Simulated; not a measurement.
# What PBE0 and B3LYP cost for C2H6OSSi

C2H6OSSi (SMILES C=C(O)[SiH2]S) has 11 atoms, and is taken here as neutral and with spin multiplicity 1. A geometry optimisation at the B3LYP/def2-SVP level (108 basis functions) finished in 33 s, on 2 threads of an Arm Neoverse V2.

Neighbour distances at the start include: Si–S 2.16 Å, Si–C 1.83 Å, C–O 1.39 Å, C–C 1.35 Å. Geometry optimisations, run with an electronic-structure code.

| Method | Basis | Energy (hartree) | Dipole (D) | Wall time | Hardware |
| --- | --- | --- | --- | --- | --- |
| B3LYP | def2-SVP (108 functions) | −842.43676 | 1.20 | 33 s | 2 threads, Arm Neoverse V2 |
| CAM-B3LYP | 6-31G* (95 functions) | −842.62273 | 1.22 | 32 s | 2 threads, Intel Xeon Platinum 8488C (Sapphire Rapids) |
| PBE0-D4 | STO-3G (39 functions) | −832.56014 | 2.69 | 21 s | 1 thread, Intel Xeon 6975P-C (Granite Rapids) |

No ratio to B3LYP/def2-SVP is drawn for CAM-B3LYP/6-31G* or PBE0-D4/STO-3G, since the runs differ in hardware and settings.

The B3LYP/def2-SVP run was launched with `dft run input.yaml --threads 2 --pin off --max-ram 3072MiB --backend cpu --events-out ev --progress --plain --runs-dir out`.

Each time is the wall time of a single run on a host shared with other jobs, which makes it rough. The times of the program are those of a development build of December 2026. Unless noted, its times include a search for a lower state from other starts. Results belong to these settings; their convergence is not shown here.
